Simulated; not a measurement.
# YSF: results and run times by method

The system is a crystal of composition YSF. A run at the r²SCAN level (6 atoms, 6×6×4 k mesh) needed 16 s, on 1 thread of an Arm Neoverse V2. Every run below took under a minute.

Starting cell: 6 atoms, space group P6_3mc, edges of 4.471, 4.471 and 7.289 Å, angles of 90°, 90° and 120°, 21.03 Å³ per atom. Relaxation of cell and atoms, computed with an electronic-structure code. Settings: plane waves to 420 eV with PAW; a 3×3×2 k mesh; no spin polarisation. PBE took 24 s on 1 thread of an Arm Neoverse V2. Result: relaxed volume 19.54 Å³/atom, gap 3.28 eV.

Another cell: 6 atoms, space group P6_3mc, edges of 3.982, 3.982 and 8.542 Å, angles of 90°, 90° and 120°, 19.55 Å³ per atom. Single point with forces and stress, computed with an electronic-structure code. Settings: plane waves to 500 eV with PAW; a 6×6×4 k mesh; no spin polarisation. r²SCAN took 16 s on 1 thread of an Arm Neoverse V2. Result: gap 3.55 eV, pressure −1.3 GPa, largest force 0.068 eV/Å.

The r²SCAN run was launched with `dft run input.yaml --threads 1 --pin off --max-ram 2560MiB --backend cpu --events-out ev --progress --plain --runs-dir out`.

Times are wall-clock times, each measured once on a shared host, where other jobs can slow it. The times of the program are those of a development build of December 2026. Gaps are read on the k mesh, which can miss the band edges. The results hold for the settings shown, and need not be converged.
